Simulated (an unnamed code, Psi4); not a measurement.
# B2H2F2 at 9 levels of theory: results, times and hardware

B2H2F2 has 6 atoms, and is taken here as neutral and with spin multiplicity 1. A run at the CCSD(T)/def2-TZVPP level (152 basis functions) took 24 s in the unnamed code, on 2 threads of an Arm Neoverse V2.

Neighbour distances: B–F 1.32 Å, B–B 1.69 Å, B–H 1.20 Å. Single points, run with the unnamed code. Settings: def2-TZVPP (152 functions). Each run used 2 threads of an Arm Neoverse V2.

| Method | Energy (hartree) | Correlation energy (hartree) | HOMO–LUMO gap (eV) | Wall time | Notes |
| --- | --- | --- | --- | --- | --- |
| PBE-D4 | −250.49345 | – | – | 1.2 s |  |
| r²SCAN-D4 | −250.65321 | – | – | 2.7 s |  |
| B3LYP-D4 | −250.79040 | – | – | 1.6 s |  |
| PBE0-D4 | −250.50787 | – | 6.91 | 1.4 s |  |
| ωB97M-V | −250.69775 | – | – | 4.6 s |  |
| CCSD(T) | −250.33723 | −0.72623 | – | 24 s | 4 frozen orbitals |

At the same numerical settings on the same kind of machine, r²SCAN-D4 took about 2.3 times as long as PBE-D4, ωB97M-V about 4.0 times and CCSD(T) about 21 times.

Another geometry was used too. Neighbour distances: B–F 1.33 Å, B–B 1.67 Å, B–H 1.17 Å. Single point, computed with the unnamed code. Settings: def2-QZVP (288 functions). RPA@PBE (4 frozen orbitals) took 6.9 s on 2 threads of an Intel Xeon 6975P-C (Granite Rapids). Result: energy −250.76669 hartree, correlation energy −1.19464 hartree.

The geometry is the same as just above. Single points, run with Psi4 1.11.

| Method | Basis | Energy (hartree) | Correlation energy (hartree) | HOMO–LUMO gap (eV) | Dipole (D) | Hardware | Notes |
| --- | --- | --- | --- | --- | --- | --- | --- |
| LC-VV10 | 6-311G(2df,2pd) (148 functions) | −250.46351 | – | 12.78 | 1.41 | 1 thread, Intel Xeon Platinum 8259CL (Cascade Lake) | density fitting |
| MP2 | DZVP (60 functions) | −250.17687 | −0.48715 | – | – | 1 thread, Intel Xeon Platinum 8488C (Sapphire Rapids) | no frozen orbitals; sfX2C; also forces |

The CCSD(T)/def2-TZVPP run was launched with `dft run in.yaml --threads 2 --pin off --events-out ev --progress --plain --max-ram 4352MiB`.

Times are wall-clock times, each measured once on a shared host, where other jobs can slow it. The unnamed code was a development build of December 2026, and later builds may differ in speed. Unless noted, its times include a search for a lower state from other starts. Results belong to these settings; their convergence is not shown here.
